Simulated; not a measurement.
# GeH4O3 at 5 levels of theory: results, times and hardware

GeH4O3 (SMILES [OH][GeH]([OH])[OH]) has 8 atoms, and is taken here as neutral and with spin multiplicity 3, which need not be its ground state. A run at the CCSD(T)/cc-pVDZ level (89 basis functions) needed 4.1 min, on 1 thread of an Arm Neoverse V1.

Neighbour distances: Ge–O 1.76 to 1.77 Å, Ge–H 1.53 Å, O–H 0.96 Å. Single points, computed with an electronic-structure code. Settings: unrestricted. Each one ran with 1 thread of an Arm Neoverse V1.

| Method | Basis | Energy (hartree) | Correlation energy (hartree) | Wall time | Notes |
| --- | --- | --- | --- | --- | --- |
| SVWN5 | cc-pVDZ (89 functions) | −2300.10907 | – | 23 s |  |
| HF | cc-pVDZ (89 functions) | −2302.07700 | – | 27 s |  |
| B3LYP | 6-31G* (88 functions) | −2304.63213 | – | 77 s |  |
| MP2 | cc-pVDZ (89 functions) | −2302.72470 | −0.64770 | 68 s | 12 frozen orbitals |
| CCSD(T) | cc-pVDZ (89 functions) | −2302.77332 | −0.69632 | 4.1 min | 12 frozen orbitals |

No ratio to SVWN5/cc-pVDZ is drawn for B3LYP/6-31G*, MP2/cc-pVDZ or CCSD(T)/cc-pVDZ, because of different settings or searches for a lower state. MP2/cc-pVDZ gives 93 % of the correlation energy of CCSD(T)/cc-pVDZ.

The CCSD(T)/cc-pVDZ run was launched with `dft run molecule.yaml --threads 1 --pin off --max-ram 2610MiB --events-out events.jsonl --progress --plain --runs-dir runs`.

Each time is the wall time of a single run on a host shared with other jobs, which makes it rough. The program was a development build of December 2026, and later builds may differ in speed. Unless noted, its times include a search for a lower state from other starts. The results hold for the settings shown, and need not be converged.
